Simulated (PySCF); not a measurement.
The cost of calculations on CH7B2PS

CH7B2PS (SMILES BSB(C)P) has 12 atoms, and is taken here as neutral and with spin multiplicity 1. An NMR calculation at the B3LYP/pcSseg-2 level (292 basis functions) finished in 28 s in PySCF, on 1 thread of an Intel Xeon 6975P-C (Granite Rapids). Every run below took under five minutes.

Neighbour distances include: B–S 1.79 to 1.84 Å, B–P 1.91 Å, B–C 1.57 Å, P–H 1.42 Å. NMR calculations, computed with PySCF 2.14.0 (with in-house routines). Settings: pcSseg-2 (292 functions); density fitting. Each one ran with 1 thread of an Intel Xeon 6975P-C (Granite Rapids).

Method     Mean C shielding (ppm)  Mean H shielding (ppm)  HOMO–LUMO gap (eV)  Wall time
BLYP       156.4                   27.70                   3.23                34 s
PBE        159.7                   27.38                   3.20                34 s
B3LYP      161.2                   27.77                   4.80                28 s
CAM-B3LYP  165.0                   27.72                   7.54                39 s
PBE0       165.4                   27.54                   5.18                26 s

On like hardware and at like settings, PBE0 took about 0.78 times as long as PBE. A ratio under one can come from fewer iterations or a quieter host.

Another geometry was used too. Neighbour distances include: B–S 1.76 to 1.82 Å, B–P 1.90 Å, B–C 1.58 Å, P–H 1.38 Å. Single points with forces, run with PySCF 2.14.0. Settings: def2-SVP (113 functions). Each run used 1 thread of an Intel Xeon at 2.7 GHz.

Method  Energy (hartree)  HOMO–LUMO gap (eV)  Dipole (D)  Wall time
TPSS    −831.37440        3.55                1.35        1.8 min
HF      −829.32184        11.42               1.01        21 s

The TPSS/def2-SVP run was launched with:
    OMP_NUM_THREADS=1 python input.py

Times are wall-clock times, each measured once on a shared host, where other jobs can slow it. The results hold for the settings shown, and need not be converged.
